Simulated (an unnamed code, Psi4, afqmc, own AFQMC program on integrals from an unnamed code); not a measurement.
How long does CCSD(T) take for BNH3S?

BNH3S has 6 atoms, and is taken here as neutral and with spin multiplicity 2. A run at the CCSD(T)/def2-QZVPP level (274 basis functions) finished in 9.5 s in the unnamed code, on one NVIDIA H100 GPU and 1 thread of an AMD EPYC 7R13 (Zen 3).

Neighbour distances: B–S 1.80 Å, B–N 1.39 Å, S–H 1.35 Å, N–H 1.01 to 1.02 Å. Single points, run with the unnamed code. Settings: unrestricted.

Method    Basis                       Energy (hartree)  Correlation energy (hartree)  Wall time  Hardware                                           Notes
PBE       def2-TZVP (117 functions)   −479.36254        –                             2.0 s      1 thread, AMD EPYC 7R13 (Zen 3)
r²SCAN    def2-TZVP (117 functions)   −479.57045        –                             3.7 s      1 thread, AMD EPYC 7R13 (Zen 3)
B3LYP     def2-TZVP (117 functions)   −479.66632        –                             2.5 s      1 thread, AMD EPYC 7R13 (Zen 3)
PBE0      def2-TZVP (117 functions)   −479.40425        –                             2.5 s      1 thread, AMD EPYC 7R13 (Zen 3)
ωB97M-V   def2-TZVP (117 functions)   −479.57912        –                             8.0 s      1 thread, AMD EPYC 7R13 (Zen 3)
B2PLYP    def2-TZVP (117 functions)   −479.44030        –                             3.6 s      1 thread, AMD EPYC 7R13 (Zen 3)                    7 frozen orbitals
CCSD(T)   def2-TZVPP (146 functions)  −478.99181        −0.51907                      2.8 s      1 × NVIDIA H100 + 1 thread, AMD EPYC 7R13 (Zen 3)  7 frozen orbitals
CCSD(T)   def2-QZVPP (274 functions)  −479.04050        −0.55274                      9.5 s      1 × NVIDIA H100 + 1 thread, AMD EPYC 7R13 (Zen 3)  7 frozen orbitals
CCSDT(Q)  def2-SVP (61 functions)     −478.65441        −0.41245                      13 s       1 × NVIDIA H100 + 1 thread, AMD EPYC 7R13 (Zen 3)  7 frozen orbitals

No ratio to PBE/def2-TZVP is drawn for the higher levels, because of different hardware or settings or searches for a lower state.

The geometry is the same as above. Single point, computed with afqmc (an in-house AFQMC program). Settings: def2-SVP (61 functions); unrestricted; 17 correlated electrons; integrals made beforehand; AFQMC/CISD (phaseless, with the CISD trial state; statistical error 0.24 millihartree). Result: energy −478.65433 hartree.

A busy host probably lengthened the run of AFQMC/CISD.

Neighbour distances at the start: B–S 1.89 Å, B–N 1.57 Å, S–H 1.46 Å, N–H 0.99 to 1.07 Å. Geometry optimisation, run with the unnamed code. Settings: def2-SVP (61 functions); unrestricted. PBE0 took 29 s on one NVIDIA H100 GPU and 1 thread of an AMD EPYC 7R13 (Zen 3). Result: energy −479.17639 hartree, dipole 1.74 D.

Another geometry was used too. Neighbour distances: B–S 1.78 Å, B–N 1.38 Å, S–H 1.36 Å, N–H 1.01 Å. Single points, run with Psi4 1.11. Settings: unrestricted.

Method   Basis                       Energy (hartree)  Correlation energy (hartree)  Dipole (D)  Notes
Teter93  def2-TZVPD (147 functions)  −477.52923        –                             2.86        density fitting; also forces
M06-L    def2-SVPD (91 functions)    −479.41662        –                             2.88        also forces
PBE0     def2-SVPD (91 functions)    −479.18831        –                             2.90
CCSD(T)  def2-SVP (61 functions)     −478.65074        −0.41027                      –           7 frozen orbitals

No ratio to Teter93/def2-TZVPD is drawn for M06-L/def2-SVPD, PBE0/def2-SVPD or CCSD(T)/def2-SVP, since the runs differ in hardware or settings.

The CCSD(T)/def2-QZVPP run was launched with:
    dft run in.yaml --threads 1 --pin off --events-out ev --progress --plain --max-ram 16896MiB --backend cuda --devices 0, --max-vram 18GiB

Each time is the wall time of a single run on a host shared with other jobs, which makes it rough. Other jobs may have used the GPU too. The unnamed code was a development build of December 2026, and later builds may differ in speed. Unless noted, its times include a search for a lower state from other starts. The results hold for the settings shown, and need not be converged.
